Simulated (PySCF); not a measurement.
# Timings for CH2Cl2S: CAM-B3LYP and PBE0

CH2Cl2S (SMILES C=S.ClCl) has 6 atoms, and is taken here as neutral and with spin multiplicity 1. An NMR calculation at the PBE0/pcSseg-2 level (193 basis functions) needed 20 s in PySCF, on 1 thread of an Arm Neoverse V2.

Neighbour distances: Cl–Cl 2.15 Å, C–S 1.61 Å, C–H 1.10 Å. No bond of normal length joins Cl2 and CH2S, which come within 2.63 Å. TDDFT calculation with polarisability, computed with PySCF 2.14.0 (with in-house routines). Settings: def2-SVPD (117 functions); density fitting. CAM-B3LYP (6 singlets and 2 triplets) took 10 s on 1 thread of an Arm Neoverse V2. Result: lowest singlet excitation 2.50 eV, HOMO–LUMO gap 6.59 eV.

The geometry is the same as above. NMR calculation with field gradients and a triplet excitation, computed with PySCF 2.14.0 (with in-house routines). Settings: pcSseg-2 (193 functions); density fitting. PBE0 took 20 s on 1 thread of an Arm Neoverse V2. Result: mean C shielding −77.0 ppm, mean H shielding 19.87 ppm, HOMO–LUMO gap 4.17 eV.

Each time is the wall time of a single run on a host shared with other jobs, which makes it rough. The results hold for the settings shown, and need not be converged.
